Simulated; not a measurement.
The cost of calculations on Al3H4

Al3H4 has 7 atoms, and is taken here with a charge of −1 and with spin multiplicity 1. A run at the CCSD(T)/def2-TZVPPD level (212 basis functions) needed 20 s, on 4 threads of an Arm Neoverse V2, building on an earlier run. Every run below took under a minute.

Neighbour distances: Al–Al 2.59 to 2.70 Å, Al–H 1.62 to 1.77 Å. Single points, run with an electronic-structure code. Settings: no search from other starts. Each one ran with 4 threads of an Arm Neoverse V2.

Method     Basis                        Energy (hartree)  Correlation energy (hartree)  HOMO–LUMO gap (eV)  Wall time  Notes
BLYP-D4    def2-TZVPD (165 functions)   −729.73441        –                             0.85                1.9 s      started from an earlier run
revPBE-D4  def2-TZVPD (165 functions)   −729.58705        –                             0.84                1.5 s      started from an earlier run
r²SCAN-D4  def2-TZVPD (165 functions)   −729.63980        –                             0.98                3.1 s      started from an earlier run
HF         6-31G (47 functions)         −727.94339        –                             5.77                0.15 s
BHLYP-D4   def2-TZVPD (165 functions)   −729.72197        –                             3.34                1.9 s      started from an earlier run
PBE0-D4    def2-TZVPD (165 functions)   −729.38421        –                             2.05                1.8 s      started from an earlier run
ωB97M-V    def2-TZVPD (165 functions)   −729.65356        –                             5.19                7.0 s      started from an earlier run
B2PLYP     def2-TZVPD (165 functions)   −729.35495        –                             –                   3.0 s      15 frozen orbitals; started from an earlier run
MP2        def2-TZVPD (165 functions)   −728.33034        −0.25713                      –                   1.4 s      15 frozen orbitals; started from an earlier run
RPA@PBE    def2-TZVPD (165 functions)   −728.56636        −0.53524                      –                   2.7 s      15 frozen orbitals; started from an earlier run
CCSD(T)    def2-TZVPPD (212 functions)  −728.40804        −0.33417                      –                   20 s       15 frozen orbitals; started from an earlier run

No ratio to BLYP-D4/def2-TZVPD is drawn for the higher levels, because of different settings or a start from an earlier run. The highest filled level lies above zero in at least one run, where the extra charge is then held only by the finite basis.

The CCSD(T)/def2-TZVPPD run was launched with:
    dft run in.yaml --threads 4 --pin off --events-out ev --progress --plain --max-ram 3916MiB

Each time is the wall time of a single run on a host shared with other jobs, which makes it rough. The program was a development build of December 2026, and later builds may differ in speed. The results hold for the settings shown, and need not be converged.
